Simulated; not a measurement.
What PBE and CCSD(T) cost for C3H12GaN

C3H12GaN has 17 atoms, and is taken here with a charge of +1 and with spin multiplicity 2. A run at the CCSD(T)/def2-SVP level (148 basis functions) needed 76 s, on 8 threads of an Arm Neoverse V1. Every run below took under five minutes.

Neighbour distances: Ga–N 2.12 Å, Ga–C 1.95 to 2.39 Å, N–H 1.02 Å, C–H 1.09 to 1.10 Å. Single points, run with an electronic-structure code. Settings: def2-SVP (148 functions); unrestricted. Hardware for each run: 8 threads of an Arm Neoverse V1.

Method   Energy (hartree)  Correlation energy (hartree)  Wall time  Notes
BLYP     −2100.46640       –                             2.0 s
PBE      −2099.97050       –                             1.9 s
r²SCAN   −2100.40110       –                             3.9 s
HF       −2097.69135       –                             1.2 s
B3LYP    −2100.57153       –                             2.1 s
PBE0-D4  −2100.05817       –                             2.2 s
ωB97M-V  −2100.28880       –                             8.7 s
B2PLYP   −2099.93207       –                             2.9 s      13 frozen orbitals
MP2      −2098.51114       −0.81978                      1.6 s      13 frozen orbitals
RPA@PBE  −2098.99004       −1.35634                      4.8 s      13 frozen orbitals
CCSD(T)  −2098.59583       −0.90447                      76 s       13 frozen orbitals

No ratio to PBE is drawn for the higher levels, because of different settings or searches for a lower state. MP2 gives 91 % of the correlation energy of CCSD(T).

The CCSD(T) run was launched with:
    dft run run.yaml --threads 8 --pin off --max-ram 17400MiB --events-out events.jsonl --progress --plain --runs-dir runs

Times are wall-clock times, each measured once on a shared host, where other jobs can slow it. The program was a development build of December 2026, and later builds may differ in speed. Unless noted, its times include a search for a lower state from other starts. The results hold for the settings shown, and need not be converged.
